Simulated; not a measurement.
# Timings for Si2H3S: HF and r²SCAN

Si2H3S (SMILES [SiH][SiH2][S]) has 6 atoms, and is taken here as neutral and with spin multiplicity 2. A run at the r²SCAN-D4/def2-SVP level (69 basis functions) finished in 4.5 s, on 1 thread of an Arm Neoverse V2. Every run below took under ten seconds.

Neighbour distances: Si–S 2.03 Å, Si–Si 2.37 Å, Si–H 1.47 to 1.49 Å. Single points, computed with an electronic-structure code. Settings: unrestricted. Each run used 1 thread of an Arm Neoverse V2.

| Method | Basis | Energy (hartree) | Wall time | Notes |
| --- | --- | --- | --- | --- |
| r²SCAN-D4 | def2-SVP (69 functions) | −978.50099 | 4.5 s | no search from other starts |
| HF | STO-3G (30 functions) | −966.04630 | 0.68 s |  |

No ratio is drawn from the two times, since the runs differ in settings. ⟨S²⟩ of the unrestricted determinant reaches 1.09, against 0.75 for a pure spin state.

The r²SCAN-D4/def2-SVP run was launched with `dft run input.yaml --threads 1 --pin off --max-ram 2610MiB --events-out events.jsonl --progress --plain --runs-dir runs`.

Times are wall-clock times, each measured once on a shared host, where other jobs can slow it. The times of the program are those of a development build of December 2026. Unless noted, its times include a search for a lower state from other starts. Results belong to these settings; their convergence is not shown here.
